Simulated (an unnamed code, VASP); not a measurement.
# Timings for LiTlS2: PBEsol and r²SCAN

The system is a crystal of composition LiTlS2. A relaxation of cell and atoms at the r²SCAN+rVV10 level (8 atoms, 6×4×4 k mesh) needed 25 s in the unnamed code, on 4 threads of an AMD EPYC 9R45 (Zen 5).

Starting cell: 8 atoms, space group Pmc2_1, edges of 4.049, 6.977 and 6.590 Å, angles of 90°, 23.27 Å³ per atom. Relaxation of cell and atoms, run with the unnamed code. Settings: plane waves to 500 eV with PAW; a 6×4×4 k mesh; no spin polarisation. r²SCAN+rVV10 took 25 s on 4 threads of an AMD EPYC 9R45 (Zen 5). Result: relaxed volume 23.33 Å³/atom, gap 1.36 eV.

The cell is the same as at the start above. Single point with forces and stress, run with VASP 6.6.1. Settings: plane waves to 750 eV with PAW (Li_sv, S, Tl_d); a 6×4×4 k mesh; no spin polarisation; PBEsol. Result: gap 1.03 eV, pressure 0.0 GPa, largest force 0.012 eV/Å.

The r²SCAN+rVV10 run was launched with `dft run input.yaml --threads 4 --pin off --max-ram 4608MiB --backend cpu --events-out ev --progress --plain --runs-dir out`.

Times are wall-clock times, each measured once on a host shared with other jobs, which makes it rough. The times of the unnamed code are those of a development build of December 2026. Gaps are read on the k mesh, which can miss the band edges. Results belong to these settings; their convergence is not shown here.
